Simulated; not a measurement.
# Hf3Ti3Al10 at 2 levels of theory: results, times and hardware

The system is a crystal of composition Hf3Ti3Al10. A relaxation of cell and atoms at the r²SCAN level (16 atoms, 6×6×4 k mesh) took 3.0 min, on 2 threads of a virtual AMD Turin (Zen 5). Every run below took under five minutes.

Starting cell: 16 atoms, space group P4/mmm, edges of 5.635, 5.635 and 8.457 Å, angles of 90°, 16.79 Å³ per atom. Relaxation of cell and atoms, computed with an electronic-structure code. Further output: fields on a grid. Settings: plane waves to 500 eV with PAW; a 6×6×4 k mesh; no spin polarisation. r²SCAN took 3.0 min on 2 threads of a virtual AMD Turin (Zen 5). Result: relaxed volume 16.82 Å³/atom, no gap.

Starting cell: 16 atoms, space group P4/mmm, edges of 5.612, 5.612 and 8.429 Å, angles of 90°, 16.59 Å³ per atom. Relaxation of cell and atoms, run with an electronic-structure code. Settings: plane waves to 420 eV with PAW; a 6×6×4 k mesh; no spin polarisation. PBEsol took 2.2 min on 2 threads of an Intel Xeon Platinum 8259CL (Cascade Lake). Result: relaxed volume 16.63 Å³/atom, no gap.

The r²SCAN run was launched with `dft run input.yaml --threads 2 --pin off --max-ram 5120MiB --backend cpu --events-out ev --progress --plain --runs-dir out`.

Each time is the wall time of a single run on a shared host, where other jobs can slow it. The program was a development build of December 2026, and later builds may differ in speed. Results belong to these settings; their convergence is not shown here.
